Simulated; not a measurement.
# What PBE and PBE0 cost for C2H8OSn

C2H8OSn has 12 atoms, and is taken here with a charge of −1 and with spin multiplicity 2. A run at the PBE0-D4/def2-TZVPD level (242 basis functions) needed 15 s, on 4 threads of an Intel Xeon at 2.7 GHz, building on an earlier run.

Neighbour distances include: Sn–O 2.00 Å, C–O 1.41 Å, C–C 1.52 Å, Sn–H 1.71 to 1.72 Å. Single points, computed with an electronic-structure code. Settings: def2-TZVPD (242 functions); unrestricted; no search from other starts; core potential; started from an earlier run. Each one ran with 4 threads of an Intel Xeon at 2.7 GHz.

| Method | Energy (hartree) | Wall time |
| --- | --- | --- |
| PBE-D4 | −370.37405 | 9.0 s |
| r²SCAN-D4 | −370.55754 | 16 s |
| PBE0-D4 | −370.39345 | 15 s |

No ratio to PBE-D4 is drawn for r²SCAN-D4 or PBE0-D4, because of a start from an earlier run. The highest filled level lies above zero in at least one run, where the extra charge is then held only by the finite basis.

The PBE0-D4 run was launched with `dft run in.yaml --threads 4 --pin off --events-out ev --progress --plain --max-ram 3916MiB`.

Times are wall-clock times, each measured once on a shared host, where other jobs can slow it. The times of the program are those of a development build of December 2026. The results hold for the settings shown, and need not be converged.
